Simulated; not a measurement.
# The cost of calculations on C3H8Cd

C3H8Cd has 12 atoms, and is taken here as neutral and with spin multiplicity 3, which need not be its ground state. A run at the PBE0-D4/def2-TZVP level (181 basis functions) took 9.5 s, on 4 threads of an Arm Neoverse V2. Every run below took under a minute.

Neighbour distances: Cd–C 2.12 to 2.13 Å, C–C 1.53 Å, C–H 1.10 Å. Single points, computed with an electronic-structure code. Settings: unrestricted. Hardware for each run: 4 threads of an Arm Neoverse V2.
- PBE-D4 (def2-TZVP, 181 functions; no search from other starts; core potential; started from an earlier run): 3.2 s; energy −286.58689 hartree
- r²SCAN-D4 (def2-TZVP, 181 functions; no search from other starts; core potential; started from an earlier run): 13 s; energy −286.73142 hartree
- PBE0-D4 (def2-TZVP, 181 functions; no search from other starts; core potential): 9.5 s; energy −286.59129 hartree
- PBE0-DH (STO-3G, 50 functions; 17 frozen orbitals; also forces): 9.5 s; energy −5530.58591 hartree

No ratio to PBE-D4/def2-TZVP is drawn for r²SCAN-D4/def2-TZVP, PBE0-D4/def2-TZVP or PBE0-DH/STO-3G, because of different settings or a start from an earlier run.

The PBE0-D4/def2-TZVP run was launched with `dft run in.yaml --threads 4 --pin off --events-out ev --progress --plain --max-ram 3916MiB`.

Times are wall-clock times, each measured once on a shared host, where other jobs can slow it. The times of the program are those of a development build of December 2026. Unless noted, its times include a search for a lower state from other starts. Results belong to these settings; their convergence is not shown here.
